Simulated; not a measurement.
# CH2SZn: results and run times by method

CH2SZn has 5 atoms, and is taken here as neutral and with spin multiplicity 1. A run at the CCSD(T)/def2-TZVPP level (165 basis functions) took 18 s, on 2 threads of an Intel Xeon Platinum 8488C (Sapphire Rapids). Every run below took under a minute.

Neighbour distances: C–S 1.60 Å, C–H 1.09 Å. No bond of normal length joins CH2S and Zn, which come within 3.32 Å. Single points, run with an electronic-structure code. Each one ran with 2 threads of an Intel Xeon Platinum 8488C (Sapphire Rapids).

| Method | Basis | Energy (hartree) | Correlation energy (hartree) | HOMO–LUMO gap (eV) | Dipole (D) | Wall time | Notes |
| --- | --- | --- | --- | --- | --- | --- | --- |
| LDA | def2-TZVPP (165 functions) | −2212.24191 | – | 1.76 | – | 0.75 s |  |
| BLYP-D4 | def2-TZVPP (165 functions) | −2216.97458 | – | 1.89 | – | 1.2 s |  |
| B97M-V | def2-TZVPP (165 functions) | −2216.42754 | – | 2.36 | – | 4.7 s |  |
| r²SCAN-D4 | def2-TZVPP (165 functions) | −2216.81009 | – | 2.20 | 1.79 | 2.6 s | also forces |
| BHLYP-D4 | def2-TZVPP (165 functions) | −2216.82079 | – | 5.80 | – | 1.8 s |  |
| HSE06-D4 | def2-TZVPP (165 functions) | −2216.43477 | – | 3.27 | – | 1.9 s |  |
| PBE0-D4 | def2-TZVPP (165 functions) | −2216.44607 | – | 4.06 | – | 1.8 s |  |
| PBE-QIDH | def2-TZVPP (165 functions) | −2216.09645 | – | – | – | 3.5 s | 15 frozen orbitals |
| MP2 | def2-QZVPP (287 functions) | −2215.29903 | −0.88980 | – | – | 10 s | 15 frozen orbitals |
| RPA@PBE | def2-TZVPP (165 functions) | −2215.48844 | −1.18807 | – | – | 3.8 s | 15 frozen orbitals |
| CCSD(T) | def2-TZVPP (165 functions) | −2215.20107 | −0.84505 | – | – | 18 s | 15 frozen orbitals |

On like hardware and at like settings, PBE-QIDH/def2-TZVPP took about 2.8 times as long as BLYP-D4/def2-TZVPP, RPA@PBE/def2-TZVPP about 3.0 times and CCSD(T)/def2-TZVPP about 14 times. No ratio to BLYP-D4/def2-TZVPP is drawn for r²SCAN-D4/def2-TZVPP or MP2/def2-QZVPP, since the runs differ in settings.

The CCSD(T)/def2-TZVPP run was launched with `dft run in.yaml --threads 2 --pin off --events-out ev --progress --plain --max-ram 4352MiB`.

Times are wall-clock times, each measured once on a shared host, where other jobs can slow it. The times of the program are those of a development build of December 2026. Unless noted, its times include a search for a lower state from other starts. Results belong to these settings; their convergence is not shown here.
